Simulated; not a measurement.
# What PBE and r²SCAN cost for Rb3NaO2

The system is a crystal of composition Rb3NaO2. A run at the r²SCAN level (6 atoms, 6×6×4 k mesh) needed 51 s, on 1 thread of an Intel Xeon at 2.5 GHz (Skylake/Cascade Lake).

Cell: 6 atoms, space group P-4m2, edges of 4.690, 4.690 and 6.623 Å, angles of 90°, 24.28 Å³ per atom. Single points with forces and stress, run with an electronic-structure code. Settings: a 6×6×4 k mesh; no spin polarisation. Each run used 1 thread of an Intel Xeon at 2.5 GHz (Skylake/Cascade Lake).
- PBE (plane waves to 420 eV with PAW; also bands on a path, DOS, Bader charges, populations and fields on a grid): 3.3 min; gap 1.14 eV, pressure 0.0 GPa, largest force 0.008 eV/Å
- r²SCAN (plane waves to 500 eV with PAW): 51 s; gap 1.52 eV, pressure −1.3 GPa, largest force 0.004 eV/Å

No cost ratio is given, since the runs differ in settings.

The r²SCAN run was launched with `dft run input.yaml --threads 1 --pin off --max-ram 2560MiB --backend cpu --events-out ev --progress --plain --runs-dir out`.

Each time is the wall time of a single run on a shared host, where other jobs can slow it. The times of the program are those of a development build of December 2026. Gaps are read on the k mesh, which can miss the band edges. Results belong to these settings; their convergence is not shown here.
